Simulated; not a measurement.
# ZrN at 14 levels of theory: results, times and hardware

ZrN has 2 atoms, and is taken here with a charge of +1 and with spin multiplicity 1. A run at the CCSDT(Q)/def2-TZVPP level (87 basis functions) took 57 s, on 1 thread of an Arm Neoverse V2. Every run below took under a minute.

Neighbour distances: Zr–N 1.65 Å. Single points, run with an electronic-structure code. Settings: core potential.

| Method | Basis | Energy (hartree) | Correlation energy (hartree) | HOMO–LUMO gap (eV) | Wall time | Hardware | Notes |
| --- | --- | --- | --- | --- | --- | --- | --- |
| PBE | def2-TZVPP (87 functions) | −101.43793 | – | 2.22 | 0.90 s | 1 thread, Arm Neoverse V2 |  |
| r²SCAN | def2-TZVPP (87 functions) | −101.46991 | – | – | 2.4 s | 1 thread, Arm Neoverse V2 |  |
| HF | def2-TZVPP (87 functions) | −100.67416 | – | – | 3.4 s | 1 thread, Arm Neoverse V2 | unrestricted |
| B3LYP | def2-TZVPP (87 functions) | −101.49211 | – | – | 1.4 s | 1 thread, Arm Neoverse V2 |  |
| HSE06 | def2-TZVPP (87 functions) | −101.40166 | – | – | 1.3 s | 1 thread, Arm Neoverse V2 |  |
| PBE0 | def2-TZVPP (87 functions) | −101.40481 | – | 4.43 | 1.1 s | 1 thread, Arm Neoverse V2 |  |
| B2PLYP | def2-TZVPP (87 functions) | −101.30421 | – | – | 3.8 s | 1 thread, Arm Neoverse V2 | 5 frozen orbitals |
| MP2 | def2-SVP (45 functions) | −100.88030 | −0.28742 | – | 0.39 s | 1 thread, Arm Neoverse V2 | 5 frozen orbitals |
| RPA@PBE | def2-TZVPP (87 functions) | −101.10230 | −0.44862 | – | 3.5 s | 1 thread, Arm Neoverse V2 | 5 frozen orbitals |
| CCSD(T) | def2-TZVPP (87 functions) | −100.99044 | −0.31628 | – | 2.8 s | 1 thread, Arm Neoverse V2 | 5 frozen orbitals |
| CCSD(T) | def2-QZVPP (138 functions) | −101.01036 | −0.33125 | – | 2.8 s | 1 × NVIDIA H100 + 2 threads, AMD EPYC 7R13 (Zen 3) | 5 frozen orbitals |
| CCSDT | def2-SVPD (54 functions) | −100.87528 | −0.27977 | – | 7.5 s | 1 thread, Arm Neoverse V2 | 5 frozen orbitals |
| CCSDT(Q) | def2-TZVPP (87 functions) | −100.99223 | −0.31807 | – | 57 s | 1 thread, Arm Neoverse V2 | 5 frozen orbitals |

With matching settings and hardware, RPA@PBE/def2-TZVPP took about 1.5 times as long as r²SCAN/def2-TZVPP, CCSD(T)/def2-TZVPP about 1.2 times and CCSDT(Q)/def2-TZVPP about 24 times. No ratio to r²SCAN/def2-TZVPP is drawn for MP2/def2-SVP, CCSD(T)/def2-QZVPP or CCSDT/def2-SVPD, since the runs differ in hardware or settings. CCSDT(Q)/def2-TZVPP lies 1.79 millihartree below CCSD(T)/def2-TZVPP.

Another geometry was used too. Neighbour distances: Zr–N 1.74 Å. Single points, run with an electronic-structure code. Settings: core potential.

| Method | Basis | Energy (hartree) | Wall time | Hardware | Notes |
| --- | --- | --- | --- | --- | --- |
| PBE | def2-QZVPP (138 functions) | −101.43912 | 4.6 s | 1 × NVIDIA H100 + 2 threads, AMD EPYC 7R13 (Zen 3) | unrestricted |
| SC-NEVPT2(2,7) | def2-SVP (45 functions) | −100.85514 | 9.5 s | 1 thread, Arm Neoverse V2 | frozen core; also forces |

No cost ratio is given, since the runs differ in hardware and settings.

Another geometry was used too. Neighbour distances: Zr–N 1.68 Å. Single points, computed with an electronic-structure code. Settings: def2-SVP (45 functions); core potential.

| Method | Energy (hartree) | Correlation energy (hartree) | Wall time | Hardware | Notes |
| --- | --- | --- | --- | --- | --- |
| PBE | −101.36079 | – | 0.94 s | 1 thread, AMD EPYC 7R13 (Zen 3) | unrestricted |
| CCSDTQ | −100.86857 | −0.28017 | 10 s | 1 × NVIDIA H100 + 2 threads, AMD EPYC 7R13 (Zen 3) | 5 frozen orbitals |

No cost ratio is given, since the runs differ in hardware and settings.

The CCSDT(Q)/def2-TZVPP run was launched with `dft run in.yaml --threads 1 --pin off --events-out ev --progress --plain --max-ram 2393MiB`.

Times are wall-clock times, each measured once on a host shared with other jobs, which makes it rough. Other jobs may have used the GPU too. The times of the program are those of a development build of December 2026. Unless noted, its times include a search for a lower state from other starts. The results hold for the settings shown, and need not be converged.
